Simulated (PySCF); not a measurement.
# The cost of calculations on C4H8AlBF2

C4H8AlBF2 has 16 atoms, and is taken here as neutral and with spin multiplicity 1. An NMR calculation at the PBE0/pcSseg-1 level (183 basis functions) took 25 s in PySCF, on 1 thread of an Arm Neoverse V1.

Neighbour distances include: Al–F 2.13 Å, Al–C 2.02 Å, B–F 1.31 to 1.35 Å, C–C 1.55 to 1.56 Å. NMR calculations, computed with PySCF 2.14.0 (with in-house routines). Settings: density fitting. Each one ran with 1 thread of an Arm Neoverse V1.

| Method | Basis | Mean C shielding (ppm) | Mean H shielding (ppm) | HOMO–LUMO gap (eV) | Wall time | Notes |
| --- | --- | --- | --- | --- | --- | --- |
| BLYP | pcseg-1 (156 functions) | 163.4 | 30.17 | 4.50 | 48 s |  |
| BP86 | pcSseg-0 (92 functions) | 168.6 | 31.36 | 4.67 | 19 s | also fields on a grid |
| PBE0 | pcSseg-1 (183 functions) | 166.5 | 30.10 | 6.78 | 25 s | also field gradients |

No ratio to BLYP/pcseg-1 is drawn for PBE0/pcSseg-1, since the runs differ in settings.

Times are wall-clock times, each measured once on a shared host, where other jobs can slow it. The results hold for the settings shown, and need not be converged.
